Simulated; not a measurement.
# C4H7N3 at 4 levels of theory: results, times and hardware

C4H7N3 (SMILES Cc1nccn1N) has 14 atoms, and is taken here as neutral and with spin multiplicity 1. A run at the CCSD(T)/def2-SVP level (133 basis functions) finished in 40 s, on 2 threads of an Arm Neoverse V2. Every run below took under a minute.

Neighbour distances include: N–N 1.38 Å, C–N 1.31 to 1.37 Å, C–C 1.37 to 1.49 Å, N–H 1.02 Å. Single points, computed with an electronic-structure code. Hardware for each run: 2 threads of an Arm Neoverse V2.

| Method | Basis | Energy (hartree) | Correlation energy (hartree) | HOMO–LUMO gap (eV) | Dipole (D) | Wall time | Notes |
| --- | --- | --- | --- | --- | --- | --- | --- |
| PBE0 | def2-SVPD (196 functions) | −320.28117 | – | 6.64 | 3.56 | 7.8 s | also forces |
| MP2 | def2-TZVPP (315 functions) | −320.23509 | −1.26284 | – | – | 13 s | 7 frozen orbitals |
| CCSD(T) | def2-SVP (133 functions) | −319.72834 | −1.11408 | – | – | 40 s | 7 frozen orbitals |

No ratio to PBE0/def2-SVPD is drawn for MP2/def2-TZVPP or CCSD(T)/def2-SVP, since the runs differ in settings.

Another geometry was used too. Neighbour distances include: N–N 1.39 Å, C–N 1.31 to 1.37 Å, C–C 1.36 to 1.48 Å, N–H 1.02 Å. Single point, run with an electronic-structure code. Settings: def2-SVP (133 functions); no search from other starts. r²SCAN-D4 took 2.9 s on 2 threads of an Arm Neoverse V2. Result: energy −320.44165 hartree, HOMO–LUMO gap 5.57 eV.

The CCSD(T)/def2-SVP run was launched with `dft run input.yaml --threads 2 --pin off --max-ram 5220MiB --events-out events.jsonl --progress --plain --runs-dir runs`.

Each time is the wall time of a single run on a shared host, where other jobs can slow it. The times of the program are those of a development build of December 2026. Unless noted, its times include a search for a lower state from other starts. Results belong to these settings; their convergence is not shown here.
